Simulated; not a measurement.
# What r²SCAN and CCSD(T) cost for CKOP

CKOP has 4 atoms, and is taken here as neutral and with spin multiplicity 1. A run at the CCSD(T)/def2-TZVPP level (137 basis functions) needed 35 s, on 1 thread of an AMD EPYC (Zen 3). Every run below took under a minute.

Neighbour distances include: K–P 3.26 Å, K–O 2.72 Å, K–C 2.68 Å, C–P 1.63 Å. Single points, run with an electronic-structure code. Each run used 1 thread of an AMD EPYC (Zen 3).

| Method | Basis | Energy (hartree) | Correlation energy (hartree) | HOMO–LUMO gap (eV) | Dipole (D) | Wall time | Notes |
| --- | --- | --- | --- | --- | --- | --- | --- |
| PBE0 | def2-TZVPD (156 functions) | −1054.27087 | – | 3.64 | 9.92 | 16 s | also forces |
| CCSD(T) | def2-TZVPP (137 functions) | −1053.44408 | −0.74620 | – | – | 35 s | 12 frozen orbitals |

No cost ratio is given, since the runs differ in settings.

Another geometry was used too. Neighbour distances include: K–P 3.43 Å, K–O 2.24 Å, K–C 2.54 Å, C–P 1.59 Å. Single point, run with an electronic-structure code. Settings: def2-SVP (70 functions); no search from other starts. r²SCAN-D4 took 4.5 s on 1 thread of an AMD EPYC (Zen 3). Result: energy −1054.24520 hartree.

The CCSD(T)/def2-TZVPP run was launched with `dft run input.yaml --threads 1 --pin off --max-ram 2610MiB --events-out events.jsonl --progress --plain --runs-dir runs`.

Each time is the wall time of a single run on a host shared with other jobs, which makes it rough. The times of the program are those of a development build of December 2026. Unless noted, its times include a search for a lower state from other starts. The results hold for the settings shown, and need not be converged.
